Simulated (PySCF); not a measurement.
# C5H11B: results and run times by method

C5H11B (SMILES C=CCB(C)C) has 17 atoms, and is taken here as neutral and with spin multiplicity 1. An NMR calculation at the PBE0/pcSseg-1 level (157 basis functions) took 22 s in PySCF, on 1 thread of an Intel Xeon Platinum 8488C (Sapphire Rapids). Every run below took under a minute.

Neighbour distances: C–C 1.32 to 1.50 Å, B–C 1.57 to 1.59 Å, C–H 1.08 to 1.09 Å. NMR calculations with field gradients, run with PySCF 2.14.0 (with in-house routines). Settings: density fitting. Each one ran with 1 thread of an Intel Xeon Platinum 8488C (Sapphire Rapids).
- B97-D (pcSseg-1, 157 functions; also a triplet excitation): 26 s; mean C shielding 117.7 ppm, mean H shielding 29.44 ppm, HOMO–LUMO gap 4.55 eV
- BHandHLYP (pcseg-1, 139 functions): 15 s; mean C shielding 131.1 ppm, mean H shielding 29.66 ppm, HOMO–LUMO gap 8.67 eV
- PBE0 (pcSseg-1, 157 functions): 22 s; mean C shielding 120.0 ppm, mean H shielding 29.26 ppm, HOMO–LUMO gap 6.55 eV

No ratio to B97-D/pcSseg-1 is drawn for BHandHLYP/pcseg-1 or PBE0/pcSseg-1, since the runs differ in settings.

Times are wall-clock times, each measured once on a host shared with other jobs, which makes it rough. The results hold for the settings shown, and need not be converged.
